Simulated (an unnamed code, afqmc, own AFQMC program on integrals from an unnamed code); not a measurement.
How long does CCSDTQ take for AlGeH2?

AlGeH2 has 4 atoms, and is taken here as neutral and with spin multiplicity 2. A run at the CCSDTQ/cc-pVDZ level (55 basis functions) needed 22 s in the unnamed code, on one NVIDIA H100 GPU and 2 threads of an AMD EPYC 7R13 (Zen 3).

Neighbour distances: Al–Ge 2.51 Å, Al–H 1.60 Å. The geometry need not be a minimum. Single points, computed with the unnamed code.

Method    Basis                    Energy (hartree)  Correlation energy (hartree)  Wall time  Hardware                                            Notes
PBE       cc-pVDZ (55 functions)   −2320.06841       –                             11 s       1 thread, AMD EPYC 7R13 (Zen 3)                     unrestricted
r²SCAN    cc-pVDZ (55 functions)   −2320.48166       –                             26 s       1 thread, Intel Xeon 6975P-C (Granite Rapids)       unrestricted
HF        cc-pVDZ (55 functions)   −2318.36712       –                             3.7 s      1 thread, AMD EPYC 7R13 (Zen 3)                     unrestricted
B3LYP     cc-pVDZ (55 functions)   −2320.59928       –                             6.0 s      1 thread, AMD EPYC 7R13 (Zen 3)                     unrestricted
PBE0      cc-pVDZ (55 functions)   −2320.14754       –                             2.7 s      1 thread, Intel Xeon 6975P-C (Granite Rapids)       unrestricted
ωB97M-V   cc-pVDZ (55 functions)   −2320.38979       –                             9.0 s      1 thread, Intel Xeon 6975P-C (Granite Rapids)       unrestricted
PBE-QIDH  cc-pVDZ (55 functions)   −2319.66196       –                             5.5 s      1 thread, AMD EPYC 7R13 (Zen 3)                     19 frozen orbitals; unrestricted
RPA@PBE   cc-pVDZ (55 functions)   −2318.60986       −0.27498                      15 s       1 thread, AMD EPYC 7R13 (Zen 3)                     19 frozen orbitals; unrestricted
CCSD(T)   cc-pVDZ (55 functions)   −2318.52322       −0.16130                      14 s       1 thread, AMD EPYC 7R13 (Zen 3)                     19 frozen orbitals; restricted open-shell; also forces
CCSD(T)   cc-pVTZ (105 functions)  −2318.63434       −0.19138                      10 s       1 × NVIDIA H100 + 2 threads, AMD EPYC 7R13 (Zen 3)  19 frozen orbitals; restricted open-shell; also forces
CCSDT(Q)  cc-pVDZ (55 functions)   −2318.52452       −0.15739                      52 s       1 thread, AMD EPYC 7R13 (Zen 3)                     19 frozen orbitals; unrestricted
CCSDTQ    cc-pVDZ (55 functions)   −2318.52457       −0.16264                      22 s       1 × NVIDIA H100 + 2 threads, AMD EPYC 7R13 (Zen 3)  19 frozen orbitals; restricted open-shell

No ratio to PBE/cc-pVDZ is drawn for the higher levels, because of different hardware or settings or searches for a lower state. ⟨S²⟩ of the unrestricted determinant reaches 1.16, against 0.75 for a pure spin state. CCSDTQ/cc-pVDZ lies 1.35 millihartree below CCSD(T)/cc-pVDZ. The T1 diagnostic reaches 0.100, so coupled cluster is less dependable here than usual.

The geometry is the same as above. Single point, run with afqmc (an in-house AFQMC program). Settings: cc-pVDZ (55 functions); unrestricted; 9 correlated electrons; integrals made beforehand. AFQMC/HF (phaseless, with the HF trial state; statistical error 1.19 millihartree) result: energy −2318.52118 hartree.

The CCSDTQ/cc-pVDZ run was launched with:
    dft run in.yaml --threads 2 --pin off --events-out ev --progress --plain --max-ram 16896MiB --backend cuda --devices 0, --max-vram 18GiB

Each time is the wall time of a single run on a shared host, where other jobs can slow it. Other jobs may have used the GPU too. The unnamed code was a development build of December 2026, and later builds may differ in speed. Unless noted, its times include a search for a lower state from other starts. Results belong to these settings; their convergence is not shown here.
